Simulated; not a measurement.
# CHBFN: results and run times by method

CHBFN (SMILES B1=C=N1.F) has 5 atoms, and is taken here as neutral and with spin multiplicity 1. A run at the r²SCAN-D4/def2-SVP level (61 basis functions) finished in 1.6 s, on 1 thread of an Arm Neoverse V1.

Neighbour distances: C–N 1.32 Å, B–N 1.39 Å, B–C 1.49 Å, F–H 0.97 Å. No bond of normal length joins CBN and HF, which come within 1.58 Å. Single points, run with an electronic-structure code. Each run used 1 thread of an Arm Neoverse V1.
- r²SCAN-D4 (def2-SVP, 61 functions; no search from other starts): 1.6 s; energy −217.62833 hartree
- HF (STO-3G, 21 functions): 0.10 s; energy −213.79075 hartree

No cost ratio is given, since the runs differ in settings.

The r²SCAN-D4/def2-SVP run was launched with `dft run input.yaml --threads 1 --pin off --max-ram 2610MiB --events-out events.jsonl --progress --plain --runs-dir runs`.

Each time is the wall time of a single run on a shared host, where other jobs can slow it. The program was a development build of December 2026, and later builds may differ in speed. Unless noted, its times include a search for a lower state from other starts. Results belong to these settings; their convergence is not shown here.
